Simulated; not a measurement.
# Ge5Te: results and run times by method

Ge5Te has 6 atoms, and is taken here as neutral and with spin multiplicity 1. A run at the MP2/def2-TZVP level (290 basis functions) took 26 s, on 4 threads of an Arm Neoverse V1, building on an earlier run. Every run below took under a minute.

Neighbour distances: Ge–Te 2.74 to 2.94 Å, Ge–Ge 2.51 to 2.68 Å. Single points, computed with an electronic-structure code. Settings: def2-TZVP (290 functions); no search from other starts; core potential; started from an earlier run. Each run used 4 threads of an Arm Neoverse V1.
- LDA: 4.1 s; energy −10637.06667 hartree, HOMO–LUMO gap 0.99 eV
- PBE-D4 (also forces): 8.5 s; energy −10651.64249 hartree, HOMO–LUMO gap 1.04 eV, dipole 0.48 D
- r²SCAN-D4: 17 s; energy −10653.23019 hartree, HOMO–LUMO gap 1.22 eV
- PBE0-D4: 22 s; energy −10651.89324 hartree, HOMO–LUMO gap 2.41 eV
- MP2 (49 frozen orbitals): 26 s; energy −10645.57361 hartree, correlation energy −1.68768 hartree

No ratio to PBE-D4 is drawn for r²SCAN-D4, PBE0-D4 or MP2, since the runs differ in settings.

The MP2 run was launched with `dft run in.yaml --threads 4 --pin off --events-out ev --progress --plain --max-ram 4787MiB`.

Times are wall-clock times, each measured once on a shared host, where other jobs can slow it. The times of the program are those of a development build of December 2026. Results belong to these settings; their convergence is not shown here.
